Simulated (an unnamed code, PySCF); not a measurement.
# Timings for CHNO: PBE, CCSD(T) and more

CHNO has 4 atoms, and is taken here with a charge of +1 and with spin multiplicity 2. A run at the CCSD(T)/def2-QZVPP level (201 basis functions) needed 29 s in the unnamed code, on one NVIDIA H100 GPU and 2 threads of an AMD EPYC 7R13 (Zen 3).

Neighbour distances: C–O 1.29 Å, C–N 1.15 Å, O–H 0.97 Å. Single points, computed with the unnamed code. Settings: unrestricted.

| Method | Basis | Energy (hartree) | Correlation energy (hartree) | Wall time | Hardware | Notes |
| --- | --- | --- | --- | --- | --- | --- |
| PBE-D4 | def2-TZVPP (107 functions) | −168.09487 | – | 6.6 s | 2 threads, AMD EPYC 7R13 (Zen 3) |  |
| r²SCAN-D4 | def2-TZVPP (107 functions) | −168.18803 | – | 21 s | 2 threads, AMD EPYC 7R13 (Zen 3) |  |
| B3LYP-D4 | def2-TZVPP (107 functions) | −168.27554 | – | 4.4 s | 2 threads, AMD EPYC 7R13 (Zen 3) |  |
| PBE0-D4 | def2-TZVPP (107 functions) | −168.08535 | – | 3.8 s | 2 threads, AMD EPYC 7R13 (Zen 3) |  |
| ωB97M-V | def2-TZVPP (107 functions) | −168.22713 | – | 12 s | 2 threads, AMD EPYC 7R13 (Zen 3) |  |
| B2PLYP | def2-TZVPP (107 functions) | −168.15388 | – | 7.0 s | 2 threads, AMD EPYC 7R13 (Zen 3) | 3 frozen orbitals |
| CCSD(T) | def2-TZVPP (107 functions) | −167.95649 | −0.55669 | 27 s | 2 threads, AMD EPYC 7R13 (Zen 3) | 3 frozen orbitals |
| CCSD(T) | def2-QZVPP (201 functions) | −167.99841 | −0.59154 | 29 s | 1 × NVIDIA H100 + 2 threads, AMD EPYC 7R13 (Zen 3) | 3 frozen orbitals |

No ratio to PBE-D4/def2-TZVPP is drawn for the higher levels, because of different hardware or settings or searches for a lower state. A busy host probably lengthened several of these runs.

Another geometry was used too. Neighbour distances: C–O 1.29 Å, C–N 1.16 Å, O–H 0.97 Å. Single points, computed with PySCF 2.14.0 (with in-house routines). Settings: ma-def2-TZVP (111 functions); unrestricted. Hardware for each run: 1 thread of an Arm Neoverse V2.

| Method | Energy (hartree) | Correlation energy (hartree) | Notes |
| --- | --- | --- | --- |
| PBE-D3(BJ) | −168.09597 | – | density fitting |
| TPSS-D3(BJ) | −168.30458 | – | density fitting |
| HF | −167.39981 | – | density fitting |
| PBE0-D3(BJ) | −168.08615 | – | density fitting |
| MP2 | −167.91194 | −0.51206 | 3 frozen orbitals |
| CCSD(T) | −167.95502 | −0.55514 | 3 frozen orbitals |

MP2 gives 92 % of the correlation energy of CCSD(T).

The CCSD(T)/def2-QZVPP run was launched with `dft run in.yaml --threads 2 --pin off --events-out ev --progress --plain --max-ram 32768MiB --backend cuda --devices 0, --max-vram 18GiB`.

Times are wall-clock times, each measured once on a host shared with other jobs, which makes it rough. Other jobs may have used the GPU too. The times of the unnamed code are those of a development build of December 2026. Unless noted, its times include a search for a lower state from other starts. The results hold for the settings shown, and need not be converged.
